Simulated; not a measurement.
BSiNH4S at 6 levels of theory: results, times and hardware

BSiNH4S (SMILES B=N[SiH2]S) has 8 atoms, and is taken here as neutral and with spin multiplicity 1. A run at the CCSD(T)/def2-TZVPP level (202 basis functions) finished in 65 s, on 2 threads of an Intel Xeon Platinum 8259CL (Cascade Lake).

Neighbour distances include: Si–S 2.13 Å, Si–N 1.70 Å, B–N 1.25 Å, S–H 1.34 Å. Single points, computed with an electronic-structure code. Settings: def2-TZVPP (202 functions). Hardware for each run: 2 threads of an Intel Xeon Platinum 8259CL (Cascade Lake).

Method     Energy (hartree)  Correlation energy (hartree)  HOMO–LUMO gap (eV)  Wall time  Notes
PBE-D4     −769.38259        –                             –                   9.0 s
r²SCAN-D4  −769.71073        –                             –                   12 s
B3LYP-D4   −769.87131        –                             –                   5.5 s
PBE0-D4    −769.45147        –                             7.14                5.5 s
ωB97M-V    −769.73649        –                             –                   14 s
CCSD(T)    −768.71645        −0.65736                      –                   65 s       12 frozen orbitals

With matching settings and hardware, r²SCAN-D4 took about 1.4 times as long as PBE-D4, ωB97M-V about 1.6 times and CCSD(T) about 7.2 times.

The CCSD(T) run was launched with:
    dft run in.yaml --threads 2 --pin off --events-out ev --progress --plain --max-ram 4352MiB

Each time is the wall time of a single run on a host shared with other jobs, which makes it rough. The times of the program are those of a development build of December 2026. Unless noted, its times include a search for a lower state from other starts. Results belong to these settings; their convergence is not shown here.
